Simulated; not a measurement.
What r²SCAN and CCSD(T) cost for CClLiO

CClLiO has 4 atoms, and is taken here as neutral and with spin multiplicity 1. A run at the CCSD(T)/def2-TZVPP level (123 basis functions) took 33 s, on 1 thread of an AMD EPYC (Zen 3).

Neighbour distances: Li–Cl 2.01 Å, C–O 1.13 Å, Li–O 2.03 Å. Single points, computed with an electronic-structure code. Each run used 1 thread of an AMD EPYC (Zen 3).

Method   Basis                       Energy (hartree)  Correlation energy (hartree)  HOMO–LUMO gap (eV)  Dipole (D)  Wall time  Notes
PBE0     def2-TZVPD (140 functions)  −580.87691        –                             4.46                7.71        12 s       also forces
CCSD(T)  def2-TZVPP (123 functions)  −580.47041        −0.63354                      –                   –           33 s       7 frozen orbitals

No cost ratio is given, since the runs differ in settings. A busy host probably lengthened the run of PBE0/def2-TZVPD.

Another geometry was used too. Neighbour distances: Li–Cl 1.99 Å, C–O 1.12 Å, Li–O 1.88 Å. Single point, computed with an electronic-structure code. Settings: def2-SVP (55 functions); no search from other starts. r²SCAN-D4 took 2.6 s on 1 thread of an AMD EPYC (Zen 3). Result: energy −580.77511 hartree.

The CCSD(T)/def2-TZVPP run was launched with:
    dft run input.yaml --threads 1 --pin off --max-ram 2610MiB --events-out events.jsonl --progress --plain --runs-dir runs

Times are wall-clock times, each measured once on a shared host, where other jobs can slow it. The times of the program are those of a development build of December 2026. Unless noted, its times include a search for a lower state from other starts. Results belong to these settings; their convergence is not shown here.
